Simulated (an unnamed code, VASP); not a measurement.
# SrZn5: results and run times by method

The system is a crystal of composition SrZn5. A run at the r²SCAN level (6 atoms, 5×5×5 k mesh) took 3.7 min in VASP, with 1 MPI rank on an Intel Xeon Platinum 8375C (Ice Lake).

Starting cell: 6 atoms, space group P6/mmm, edges of 5.486, 5.486 and 4.199 Å, angles of 90°, 90° and 120°, 18.24 Å³ per atom. Relaxation of cell and atoms, computed with the unnamed code. Further output: fields on a grid. Settings: plane waves to 420 eV with PAW; a 12×12×10 k mesh; no spin polarisation; PBE. Result: relaxed volume 18.99 Å³/atom, no gap.

The cell is the same as at the start above. Single point with forces and stress, run with VASP 6.6.1. Settings: plane waves to 520 eV with PAW (Sr_sv, Zn); a 5×5×5 k mesh; no spin polarisation. r²SCAN took 3.7 min with 1 MPI rank on an Intel Xeon Platinum 8375C (Ice Lake). Result: no gap, pressure 0.3 GPa.

The time of r²SCAN includes a first step with PBE, which took 58 s.

Each step of the r²SCAN run was launched with `mpirun -np 1 vasp_std > vasp.out`.

Times are wall-clock times, each measured once on a host shared with other jobs, which makes it rough. Results belong to these settings; their convergence is not shown here.
